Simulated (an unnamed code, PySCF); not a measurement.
# The cost of calculations on C8H7P

C8H7P (SMILES Cc1ccccc1C#P) has 16 atoms, and is taken here as neutral and with spin multiplicity 1. A run at the CCSD(T)/def2-SVP level (165 basis functions) finished in 59 s in the unnamed code, on 4 threads of an Arm Neoverse V2.

Neighbour distances: C–P 1.57 Å, C–C 1.40 to 1.50 Å, C–H 1.10 to 1.11 Å. Single points, run with the unnamed code. Hardware for each run: 4 threads of an Arm Neoverse V2.
- MP2 (def2-TZVPP, 388 functions; 13 frozen orbitals): 16 s; energy −649.24636 hartree, correlation energy −1.41642 hartree
- CCSD(T) (def2-SVP, 165 functions; 13 frozen orbitals): 59 s; energy −648.66039 hartree, correlation energy −1.27691 hartree

No cost ratio is given, since the runs differ in settings.

Another geometry was used too. Neighbour distances: C–P 1.56 Å, C–C 1.38 to 1.50 Å, C–H 1.08 to 1.09 Å. NMR calculation with field gradients and a triplet excitation, computed with PySCF 2.14.0 (with in-house routines). Settings: pcSseg-1 (195 functions); density fitting; PBE0. Result: mean C shielding 58.4 ppm, mean H shielding 26.18 ppm, HOMO–LUMO gap 4.76 eV.

Neighbour distances: C–P 1.56 Å, C–C 1.38 to 1.50 Å, C–H 1.08 to 1.09 Å. Single point, computed with the unnamed code. Settings: def2-SVP (165 functions); no search from other starts. r²SCAN-D4 took 2.7 s on 4 threads of an Arm Neoverse V2. Result: energy −649.84596 hartree.

The CCSD(T)/def2-SVP run was launched with `dft run input.yaml --threads 4 --pin off --max-ram 7830MiB --events-out events.jsonl --progress --plain --runs-dir runs`.

Times are wall-clock times, each measured once on a host shared with other jobs, which makes it rough. The times of the unnamed code are those of a development build of December 2026. Unless noted, its times include a search for a lower state from other starts. The results hold for the settings shown, and need not be converged.
